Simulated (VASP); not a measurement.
Timings for YCuF2: PBE and HSE06

The system is a crystal of composition YCuF2. A run at the HSE06 level (4 atoms, 4×4×2 k mesh) finished in 44 min in VASP, with 1 MPI rank on an AMD EPYC (Zen 3).

Cell: 4 atoms, space group C2/m, edges of 3.099, 3.692 and 6.480 Å, angles of 73.7°, 90° and 114.8°, 16.00 Å³ per atom. Single points with forces and stress, run with VASP 6.6.1. Settings: no spin polarisation.

Method  Basis                      k mesh  Gap (eV)  Pressure (GPa)  Largest force (eV/Å)  Wall time  Hardware                      Notes
PBE     PAW (Cu, F, Y_sv), 600 eV  9×9×5   none      3.9             0.927                 3.7 min    1 MPI rank, Intel Xeon        also fields on a grid
HSE06   PAW (Cu, F, Y_sv), 520 eV  4×4×2   none      3.6             0.960                 44 min     1 MPI rank, AMD EPYC (Zen 3)

No ratio is drawn from the two times, since the runs differ in hardware and settings. The forces show that the atoms are well away from equilibrium. The time of HSE06 includes a first step with PBE, which took 24 s.

Each step of the HSE06 run was launched with:
    mpirun -np 1 vasp_std > vasp.out

Times are wall-clock times, each measured once on a host shared with other jobs, which makes it rough. The 4×4×2 mesh is coarse, and a denser one would cost more. Results belong to these settings; their convergence is not shown here.
